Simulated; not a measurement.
# C5H9N: results and run times by method

C5H9N (SMILES C#CC(N)CC) has 15 atoms, and is taken here as neutral and with spin multiplicity 1. A run at the CCSD(T)/def2-SVP level (129 basis functions) took 13 s, on 2 threads of an Intel Xeon Gold 6455B (Sapphire Rapids).

Neighbour distances: C–N 1.47 Å, C–C 1.22 to 1.54 Å, N–H 1.02 Å, C–H 1.07 to 1.11 Å. Single points, run with an electronic-structure code. Each run used 2 threads of an Intel Xeon Gold 6455B (Sapphire Rapids).
- MP2 (def2-TZVPP, 312 functions; 6 frozen orbitals): 6.3 s; energy −250.09463 hartree, correlation energy −1.04200 hartree
- CCSD(T) (def2-SVP, 129 functions; 6 frozen orbitals): 13 s; energy −249.71996 hartree, correlation energy −0.94504 hartree

No cost ratio is given, since the runs differ in settings.

Another geometry was used too. Neighbour distances: C–N 1.46 Å, C–C 1.20 to 1.54 Å, N–H 1.01 to 1.02 Å, C–H 1.05 to 1.10 Å. Single point, computed with an electronic-structure code. Settings: def2-SVP (129 functions); no search from other starts. r²SCAN-D4 took 1.2 s on 2 threads of an Intel Xeon Gold 6455B (Sapphire Rapids). Result: energy −250.28311 hartree, HOMO–LUMO gap 6.31 eV.

The CCSD(T)/def2-SVP run was launched with `dft run input.yaml --threads 2 --pin off --max-ram 5220MiB --events-out events.jsonl --progress --plain --runs-dir runs`.

Times are wall-clock times, each measured once on a host shared with other jobs, which makes it rough. The program was a development build of December 2026, and later builds may differ in speed. Unless noted, its times include a search for a lower state from other starts. The results hold for the settings shown, and need not be converged.
